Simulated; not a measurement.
# The cost of calculations on C6H6N2

C6H6N2 (SMILES C#Cn1ccc(C)n1) has 14 atoms, and is taken here as neutral and with spin multiplicity 1. A run at the r²SCAN-D4/def2-SVP level (142 basis functions) finished in 6.0 s, on 2 threads of an Intel Xeon at 2.5 GHz (Skylake/Cascade Lake). Every run below took under ten seconds.

Neighbour distances: N–N 1.34 Å, C–N 1.32 to 1.36 Å, C–C 1.20 to 1.49 Å, C–H 1.05 to 1.09 Å. Single points, computed with an electronic-structure code. Each one ran with 2 threads of an Intel Xeon at 2.5 GHz (Skylake/Cascade Lake).
- r²SCAN-D4 (def2-SVP, 142 functions; no search from other starts): 6.0 s; energy −341.19726 hartree, HOMO–LUMO gap 4.86 eV
- HF (STO-3G, 46 functions): 0.94 s; energy −335.27016 hartree

No ratio is drawn from the two times, since the runs differ in settings.

The r²SCAN-D4/def2-SVP run was launched with `dft run input.yaml --threads 2 --pin off --max-ram 5220MiB --events-out events.jsonl --progress --plain --runs-dir runs`.

Each time is the wall time of a single run on a host shared with other jobs, which makes it rough. The program was a development build of December 2026, and later builds may differ in speed. Unless noted, its times include a search for a lower state from other starts. Results belong to these settings; their convergence is not shown here.
